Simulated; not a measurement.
# GaSi2H5: results and run times by method

GaSi2H5 (SMILES [SiH2-][Ga+][SiH3]) has 8 atoms, and is taken here as neutral and with spin multiplicity 3, which need not be its ground state. A run at the r²SCAN-D4/def2-SVP level (93 basis functions) needed 14 s, on 1 thread of an AMD EPYC (Zen 3). Every run below took under a minute.

Neighbour distances: Ga–Si 2.59 to 2.84 Å, Si–H 1.47 to 1.52 Å. Single points, run with an electronic-structure code. Settings: unrestricted. Each one ran with 1 thread of an AMD EPYC (Zen 3).
- r²SCAN-D4 (def2-SVP, 93 functions; no search from other starts): 14 s; energy −2506.24382 hartree
- HF (STO-3G, 41 functions): 26 s; energy −2474.97267 hartree

No cost ratio is given, since the runs differ in settings. ⟨S²⟩ of the unrestricted determinant reaches 2.34, against 2.00 for a pure spin state.

The r²SCAN-D4/def2-SVP run was launched with `dft run input.yaml --threads 1 --pin off --max-ram 2610MiB --events-out events.jsonl --progress --plain --runs-dir runs`.

Times are wall-clock times, each measured once on a shared host, where other jobs can slow it. The times of the program are those of a development build of December 2026. Unless noted, its times include a search for a lower state from other starts. Results belong to these settings; their convergence is not shown here.
